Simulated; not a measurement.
LiInO2: results and run times by method

The system is a crystal of composition LiInO2. A run at the G₀W₀@PBE level (4 atoms, 6×6×6 k mesh) needed 27 min, on 2 threads of an Arm Neoverse V2.

Cell: 4 atoms, space group R-3m, edges of 5.314 Å, angles of 34.8°, 10.89 Å³ per atom. Single points, run with an electronic-structure code. Settings: plane waves to 420 eV with PAW; no spin polarisation.

Method      k mesh  Gap (eV)  Pressure (GPa)  Largest force (eV/Å)  Wall time  Hardware                    Notes
PBE         6×6×6   2.45      5.4             0.358                 1.1 s      4 threads, Arm Neoverse N1  also forces and stress
HSE06       4×4×4   3.98      −1.0            0.167                 16 s       4 threads, Arm Neoverse N1  also forces and stress
G₀W₀@HSE06  6×6×6   4.69      –               –                     9.2 min    2 threads, Arm Neoverse V2  163 empty bands; screening to 140 eV; contour deformation
G₀W₀@PBE    6×6×6   3.96      –               –                     27 min     2 threads, Arm Neoverse V2  301 empty bands; screening to 210 eV; contour deformation

No ratio to PBE is drawn for HSE06, G₀W₀@HSE06 or G₀W₀@PBE, since the runs differ in hardware or settings. The 4.69 eV of G₀W₀@HSE06 is a quasiparticle gap; its starting point has 3.98 eV.

The G₀W₀@PBE run was launched with:
    dft run input.yaml --threads 2 --pin off --max-ram 3686MiB --backend cpu --events-out ev --progress --plain --runs-dir out

Each time is the wall time of a single run on a shared host, where other jobs can slow it. The times of the program are those of a development build of December 2026. Gaps are read on the k mesh, which can miss the band edges. The results hold for the settings shown, and need not be converged.
